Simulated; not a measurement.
# What RPBE and ωB97X-V cost for C2H8BFSe

C2H8BFSe has 13 atoms, and is taken here with a charge of −1 and with spin multiplicity 2. A run at the ωB97X-V/cc-pVDZ level (123 basis functions) needed 46 s, on 4 threads of an Arm Neoverse V2.

Neighbour distances: B–F 1.34 Å, B–C 1.56 Å, Se–H 1.47 Å, C–H 1.09 to 1.10 Å. No bond of normal length joins C2H6BF and H2Se, which come within 2.98 Å. Single points, computed with an electronic-structure code. Settings: unrestricted. Hardware for each run: 4 threads of an Arm Neoverse V2.
- RPBE-D3(BJ) (cc-pVTZ, 275 functions): 23 s; energy −2607.30785 hartree
- ωB97X-V (cc-pVDZ, 123 functions; also forces): 46 s; energy −2606.94226 hartree

No ratio is drawn from the two times, since the runs differ in settings.

The ωB97X-V/cc-pVDZ run was launched with `dft run in.yaml --threads 4 --pin off --events-out ev --progress --plain --max-ram 11315MiB`.

Times are wall-clock times, each measured once on a host shared with other jobs, which makes it rough. The program was a development build of December 2026, and later builds may differ in speed. Unless noted, its times include a search for a lower state from other starts. Results belong to these settings; their convergence is not shown here.
